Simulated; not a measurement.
# What r²SCAN and CCSD(T) cost for C4H6BrN3

C4H6BrN3 (SMILES Cc1c(Br)nnn1C) has 14 atoms, and is taken here as neutral and with spin multiplicity 1. A run at the CCSD(T)/def2-SVP level (160 basis functions) finished in 65 s, on 4 threads of an Arm Neoverse V2. Every run below took under five minutes.

Neighbour distances include: C–Br 1.88 Å, N–N 1.31 to 1.36 Å, C–N 1.36 to 1.45 Å, C–C 1.40 to 1.49 Å. Single points, run with an electronic-structure code. Each run used 4 threads of an Arm Neoverse V2.

| Method | Basis | Energy (hartree) | Correlation energy (hartree) | Wall time | Notes |
| --- | --- | --- | --- | --- | --- |
| MP2 | def2-TZVPP (349 functions) | −2892.33545 | −1.55109 | 14 s | 16 frozen orbitals |
| CCSD(T) | def2-SVP (160 functions) | −2891.46792 | −1.35931 | 65 s | 16 frozen orbitals |

No cost ratio is given, since the runs differ in settings.

Another geometry was used too. Neighbour distances include: C–Br 1.87 Å, N–N 1.28 to 1.33 Å, C–N 1.34 to 1.43 Å, C–C 1.39 to 1.48 Å. Single point, run with an electronic-structure code. Settings: def2-SVP (160 functions); no search from other starts. r²SCAN-D4 took 2.9 s on 4 threads of an Arm Neoverse V2. Result: energy −2893.67935 hartree.

The CCSD(T)/def2-SVP run was launched with `dft run input.yaml --threads 4 --pin off --max-ram 7830MiB --events-out events.jsonl --progress --plain --runs-dir runs`.

Times are wall-clock times, each measured once on a host shared with other jobs, which makes it rough. The program was a development build of December 2026, and later builds may differ in speed. Unless noted, its times include a search for a lower state from other starts. Results belong to these settings; their convergence is not shown here.
